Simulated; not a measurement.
How long does CCSDTQ take for GeSi2H?

GeSi2H has 4 atoms, and is taken here with a charge of +1 and with spin multiplicity 1. A run at the CCSDTQ/STO-3G level (37 basis functions) needed 4.8 s, on 1 thread of an Arm Neoverse V2. Every run below took under a minute.

Neighbour distances: Ge–Si 2.28 Å, Ge–H 1.74 Å. Single points, run with an electronic-structure code. Hardware for each run: 1 thread of an Arm Neoverse V2.

Method         Basis                   Energy (hartree)  Correlation energy (hartree)  Wall time  Notes
LDA            cc-pVDZ (68 functions)  −2650.70969       –                             3.2 s      unrestricted
PBE            cc-pVDZ (68 functions)  −2655.57592       –                             5.5 s      unrestricted
r²SCAN         cc-pVDZ (68 functions)  −2656.10096       –                             8.5 s      unrestricted
HF             cc-pVDZ (68 functions)  −2653.40011       –                             8.5 s      unrestricted
B3LYP          cc-pVDZ (68 functions)  −2656.25528       –                             4.3 s      unrestricted
PBE0           cc-pVDZ (68 functions)  −2655.66669       –                             6.0 s      unrestricted
ωB97M-V        cc-pVDZ (68 functions)  −2656.02580       –                             21 s       unrestricted
B2PLYP         cc-pVDZ (68 functions)  −2655.50779       –                             8.5 s      24 frozen orbitals; unrestricted
MP2            cc-pVDZ (68 functions)  −2653.61793       −0.21789                      8.5 s      24 frozen orbitals; unrestricted; density fitting
RPA@PBE        cc-pVDZ (68 functions)  −2653.81064       −0.45423                      11 s       24 frozen orbitals; unrestricted
MRCISD+Q(8,8)  cc-pVDZ (68 functions)  −2653.69380       –                             13 s       frozen core
CCSD(T)        cc-pVDZ (68 functions)  −2653.69305       −0.29295                      32 s       24 frozen orbitals; unrestricted
CCSDT(Q)       cc-pVDZ (68 functions)  −2653.69836       −0.30146                      12 s       24 frozen orbitals
CCSDTQ         STO-3G (37 functions)   −2623.37464       −0.17274                      4.8 s      24 frozen orbitals

With matching settings and hardware, CCSDT(Q)/cc-pVDZ took about as long as MRCISD+Q(8,8)/cc-pVDZ. No ratio to MRCISD+Q(8,8)/cc-pVDZ is drawn for CCSD(T)/cc-pVDZ or CCSDTQ/STO-3G, since the runs differ in settings. ⟨S²⟩ of the unrestricted determinant reaches 0.63, against 0.00 for a pure spin state. The T1 diagnostic reaches 0.096, so coupled cluster is less dependable here than usual.

The CCSDTQ/STO-3G run was launched with:
    dft run in.yaml --threads 1 --pin off --events-out ev --progress --plain --max-ram 2393MiB

Each time is the wall time of a single run on a host shared with other jobs, which makes it rough. The times of the program are those of a development build of December 2026. Unless noted, its times include a search for a lower state from other starts. The results hold for the settings shown, and need not be converged.
